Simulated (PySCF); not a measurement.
# C6H5F3N: results and run times by method

C6H5F3N (SMILES FC(F)(F)c1cc[nH+]cc1) has 15 atoms, and is taken here with a charge of +1 and with spin multiplicity 1. An NMR calculation at the PBE0/pcSseg-1 level (195 basis functions) finished in 59 s in PySCF, on 1 thread of an Arm Neoverse N1. Every run below took under five minutes.

Neighbour distances include: C–F 1.33 Å, C–N 1.34 Å, C–C 1.38 to 1.53 Å, N–H 1.02 Å. NMR calculations, computed with PySCF 2.14.0 (with in-house routines). Settings: pcSseg-1 (195 functions); density fitting. Each run used 1 thread of an Arm Neoverse N1.

| Method | Mean C shielding (ppm) | Mean H shielding (ppm) | HOMO–LUMO gap (eV) | Wall time | Notes |
| --- | --- | --- | --- | --- | --- |
| KT2 | 51.3 | 22.55 | 4.47 | 64 s |  |
| PBE0 | 43.0 | 22.28 | 6.31 | 59 s | also field gradients and fields on a grid |

No cost ratio is given, since the runs differ in settings.

Each time is the wall time of a single run on a shared host, where other jobs can slow it. Results belong to these settings; their convergence is not shown here.
